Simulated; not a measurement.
# C2H4FNaSn at 2 levels of theory: results, times and hardware

C2H4FNaSn has 9 atoms, and is taken here as neutral and with spin multiplicity 1. A run at the r²SCAN-D4/def2-SVP level (103 basis functions) needed 1.6 s, on 2 threads of an Arm Neoverse V2.

Neighbour distances include: Na–Sn 2.89 Å, Sn–F 2.19 Å, Na–F 2.06 Å, Na–C 2.64 to 3.01 Å. Single points, computed with an electronic-structure code. Each run used 2 threads of an Arm Neoverse V2.
- r²SCAN-D4 (def2-SVP, 103 functions; no search from other starts; core potential): 1.6 s; energy −554.76380 hartree
- HF (STO-3G, 55 functions): 0.38 s; energy −6298.13927 hartree

No cost ratio is given, since the runs differ in settings.

The r²SCAN-D4/def2-SVP run was launched with `dft run input.yaml --threads 2 --pin off --max-ram 4350MiB --events-out events.jsonl --progress --plain --runs-dir runs`.

Times are wall-clock times, each measured once on a shared host, where other jobs can slow it. The times of the program are those of a development build of December 2026. Unless noted, its times include a search for a lower state from other starts. The results hold for the settings shown, and need not be converged.
